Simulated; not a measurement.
# CH2CoO3: results and run times by method

CH2CoO3 (SMILES [O+]#[C][Co-2]([OH])[OH]) has 7 atoms, and is taken here with a charge of −1 and with spin multiplicity 1. A geometry optimisation at the B3LYP-D4/def2-TZVPPD level (258 basis functions) took 98 s, on 4 threads of an Arm Neoverse V1. Every run below took under five minutes.

Neighbour distances at the start: Co–O 1.83 Å, Co–C 1.64 Å, C–O 1.20 Å, O–H 0.97 Å. Geometry optimisations, run with an electronic-structure code. Hardware for each run: 4 threads of an Arm Neoverse V1.

| Method | Basis | Energy (hartree) | Wall time |
| --- | --- | --- | --- |
| LDA | def2-SVPD (139 functions) | −1643.03837 | 9.1 s |
| r²SCAN-D4 | def2-TZVPPD (258 functions) | −1647.84805 | 66 s |
| HF | def2-SVPD (139 functions) | −1644.56175 | 24 s |
| B3LYP-D4 | def2-TZVPPD (258 functions) | −1648.02147 | 98 s |
| PBE0-D4 | def2-TZVPPD (258 functions) | −1647.43870 | 59 s |

No ratio to LDA/def2-SVPD is drawn for r²SCAN-D4/def2-TZVPPD, B3LYP-D4/def2-TZVPPD or PBE0-D4/def2-TZVPPD, since the runs differ in settings.

The B3LYP-D4/def2-TZVPPD run was launched with `dft run input.yaml --threads 4 --pin off --max-ram 10240MiB --backend cpu --events-out ev --progress --plain --runs-dir out`.

Times are wall-clock times, each measured once on a shared host, where other jobs can slow it. The program was a development build of December 2026, and later builds may differ in speed. Unless noted, its times include a search for a lower state from other starts. Results belong to these settings; their convergence is not shown here.
